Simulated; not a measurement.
# Timings for K32HF32: r²SCAN and HSE06

The system is a supercell of composition K32HF32 with a charge of −1 per cell. A run at the HSE06 level (65 atoms, 1×1×1 shifted k mesh) took 31 s, on one NVIDIA H100 GPU and 4 threads of an AMD EPYC 7R13 (Zen 3). Every run below took under a minute.

Cell: 65 atoms, edges of 10.612 Å, angles of 90°, 18.39 Å³ per atom. Single points with forces, populations and analysis of states, run with an electronic-structure code. Settings: a 1×1×1 shifted k mesh; no spin polarisation; symmetry off. Each run used one NVIDIA H100 GPU and 4 threads of an AMD EPYC 7R13 (Zen 3).
- r²SCAN (plane waves to 500 eV with PAW): 6.6 s; gap 2.86 eV, largest force 0.038 eV/Å
- HSE06 (plane waves to 420 eV with PAW): 31 s; gap 3.72 eV, largest force 0.031 eV/Å

No cost ratio is given, since the runs differ in settings.

The HSE06 run was launched with `dft run in.yaml --threads 4 --pin off --max-ram 42750MiB --runs-dir r --events-out ev --progress --plain --backend cuda --devices 0, --max-vram 37GiB`.

Times are wall-clock times, each measured once on a shared host, where other jobs can slow it. Other jobs may have used the GPU too. The program was a development build of December 2026, and later builds may differ in speed. Gaps lie between the cell's highest filled and lowest empty level on the k mesh. Results belong to these settings; their convergence is not shown here.
